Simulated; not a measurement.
# The cost of calculations on SeO2F2

SeO2F2 has 5 atoms, and is taken here as neutral and with spin multiplicity 3, which need not be its ground state. A run at the PBE0-D4/def2-TZVP level (172 basis functions) needed 6.5 s, on 4 threads of an AMD EPYC 7B13 (Zen 3). Every run below took under ten seconds.

Neighbour distances: Se–F 1.73 Å, Se–O 1.58 Å. Single points, run with an electronic-structure code. Settings: def2-TZVP (172 functions); unrestricted; no search from other starts. Each run used 4 threads of an AMD EPYC 7B13 (Zen 3).
- PBE-D4 (started from an earlier run): 2.2 s; energy −2750.91305 hartree
- r²SCAN-D4 (started from an earlier run): 4.1 s; energy −2751.42636 hartree
- PBE0-D4: 6.5 s; energy −2750.94250 hartree

No ratio to PBE-D4 is drawn for r²SCAN-D4 or PBE0-D4, because of different settings or a start from an earlier run.

The PBE0-D4 run was launched with `dft run in.yaml --threads 4 --pin off --events-out ev --progress --plain --max-ram 3916MiB`.

Times are wall-clock times, each measured once on a host shared with other jobs, which makes it rough. The times of the program are those of a development build of December 2026. Results belong to these settings; their convergence is not shown here.
